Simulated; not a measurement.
# What PBE and CCSDT(Q) cost for CH2W

CH2W has 4 atoms, and is taken here with a charge of +1 and with spin multiplicity 2. A run at the CCSDT(Q)/def2-SVP level (56 basis functions) finished in 3.2 min, on 1 thread of an Arm Neoverse V1. Every run below took under five minutes.

Neighbour distances: W–C 1.84 Å, C–H 1.09 Å. Single points, run with an electronic-structure code. Settings: def2-SVP (56 functions); core potential. Each one ran with 1 thread of an Arm Neoverse V1.

| Method | Energy (hartree) | Correlation energy (hartree) | Wall time | Notes |
| --- | --- | --- | --- | --- |
| PBE | −105.89172 | – | 33 s | unrestricted |
| revPBE | −105.97864 | – | 43 s | unrestricted |
| r²SCAN | −105.91885 | – | 1.9 min | unrestricted |
| HF | −104.99984 | – | 7.0 s | unrestricted |
| B3LYP | −105.93306 | – | 41 s | unrestricted |
| PBE0 | −105.84418 | – | 50 s | unrestricted |
| ωB97M-V | −105.78143 | – | 2.8 min | unrestricted |
| B2PLYP | −105.65455 | – | 42 s | 5 frozen orbitals; unrestricted |
| MP2 | −105.21269 | −0.25712 | 4.5 s | 5 frozen orbitals; restricted open-shell; also forces |
| RPA@PBE | −105.38769 | −0.42943 | 32 s | 5 frozen orbitals; unrestricted |
| CCSD(T) | −105.25062 | −0.29505 | 44 s | 5 frozen orbitals; restricted open-shell |
| CCSDT(Q) | −105.25562 | −0.30005 | 3.2 min | 5 frozen orbitals; restricted open-shell |

No ratio to PBE is drawn for the higher levels, because of different settings or searches for a lower state. ⟨S²⟩ of the unrestricted determinant reaches 2.23, against 0.75 for a pure spin state. CCSDT(Q) lies 5.00 millihartree below CCSD(T). The T1 diagnostic reaches 0.060, so coupled cluster is less dependable here than usual.

The CCSDT(Q) run was launched with `dft run in.yaml --threads 1 --pin off --events-out ev --progress --plain --max-ram 2393MiB`.

Times are wall-clock times, each measured once on a shared host, where other jobs can slow it. The times of the program are those of a development build of December 2026. Unless noted, its times include a search for a lower state from other starts. Results belong to these settings; their convergence is not shown here.
